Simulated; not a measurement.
# Timings for Li3Si3: PBE, CCSD(T) and more

Li3Si3 has 6 atoms, and is taken here with a charge of +1 and with spin multiplicity 1. A run at the CCSD(T)/def2-TZVPP level (183 basis functions) finished in 13 s, on 4 threads of an Arm Neoverse V2, building on an earlier run.

Neighbour distances: Si–Si 2.25 to 2.34 Å, Li–Si 2.46 to 2.72 Å. Single points, computed with an electronic-structure code. Settings: no search from other starts; started from an earlier run. Each one ran with 4 threads of an Arm Neoverse V2.
- PBE-D4 (def2-TZVP, 153 functions; also forces): 1.2 s; energy −890.39891 hartree, HOMO–LUMO gap 2.17 eV
- r²SCAN-D4 (def2-TZVP, 153 functions): 2.6 s; energy −890.80149 hartree, HOMO–LUMO gap 2.37 eV
- CAM-B3LYP-D4 (def2-TZVP, 153 functions): 1.6 s; energy −890.84579 hartree, HOMO–LUMO gap 5.34 eV
- PBE0-D4 (def2-TZVP, 153 functions): 1.6 s; energy −890.48046 hartree, HOMO–LUMO gap 3.61 eV
- ωB97M-V (def2-TZVP, 153 functions): 5.5 s; energy −890.80670 hartree, HOMO–LUMO gap 6.30 eV
- CCSD(T) (def2-TZVPP, 183 functions; 15 frozen orbitals): 13 s; energy −889.50084 hartree, correlation energy −0.51325 hartree

No ratio to PBE-D4/def2-TZVP is drawn for the higher levels, since the runs differ in settings.

The CCSD(T)/def2-TZVPP run was launched with `dft run in.yaml --threads 4 --pin off --events-out ev --progress --plain --max-ram 3916MiB`.

Each time is the wall time of a single run on a shared host, where other jobs can slow it. The times of the program are those of a development build of December 2026. The results hold for the settings shown, and need not be converged.
